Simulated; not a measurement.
# How long does BCCD(T) take for GaAlPH?

GaAlPH has 4 atoms, and is taken here as neutral and with spin multiplicity 1. A run at the BCCD(T)/cc-pVDZ level (68 basis functions) needed 13 s, on 1 thread of an Arm Neoverse V2.

Neighbour distances: Ga–P 2.27 Å, Ga–Al 2.61 Å, Al–P 2.26 Å, Al–H 1.73 Å. Single points, computed with an electronic-structure code. Settings: cc-pVDZ (68 functions). Hardware for each run: 1 thread of an Arm Neoverse V2.

| Method | Energy (hartree) | Correlation energy (hartree) | Dipole (D) | Wall time | Notes |
| --- | --- | --- | --- | --- | --- |
| LDA | −2503.81784 | – | – | 11 s | unrestricted |
| PBE | −2508.57994 | – | – | 23 s | unrestricted |
| r²SCAN | −2509.09852 | – | 2.12 | 50 s | unrestricted; also forces |
| HF | −2506.41903 | – | – | 9.0 s | unrestricted |
| B3LYP | −2509.24421 | – | – | 22 s | unrestricted |
| PBE0 | −2508.66812 | – | 2.10 | 18 s | unrestricted; also forces |
| ωB97M-V | −2509.01580 | – | 2.19 | 56 s | unrestricted; also forces |
| B2PLYP | −2508.48745 | – | – | 25 s | 24 frozen orbitals; unrestricted |
| MP2 | −2506.59962 | −0.23951 | – | 7.0 s | 24 frozen orbitals |
| RPA@PBE | −2506.77685 | −0.40019 | – | 27 s | 24 frozen orbitals; unrestricted |
| MRCISD+Q(8,8) | −2506.66202 | – | – | 24 s | frozen core |
| BCCD(T) | −2506.65868 | −0.29858 | – | 13 s | 24 frozen orbitals |

At the same numerical settings on the same kind of machine, BCCD(T) took about 0.55 times as long as MRCISD+Q(8,8). A ratio under one can come from fewer iterations or a quieter host. ⟨S²⟩ of the unrestricted determinant reaches 1.05, against 0.00 for a pure spin state. MP2 gives 80 % of the correlation energy of BCCD(T). The T1 diagnostic reaches 0.054, so coupled cluster is less dependable here than usual.

The BCCD(T) run was launched with `dft run in.yaml --threads 1 --pin off --events-out ev --progress --plain --max-ram 2393MiB`.

Each time is the wall time of a single run on a host shared with other jobs, which makes it rough. The times of the program are those of a development build of December 2026. Unless noted, its times include a search for a lower state from other starts. Results belong to these settings; their convergence is not shown here.
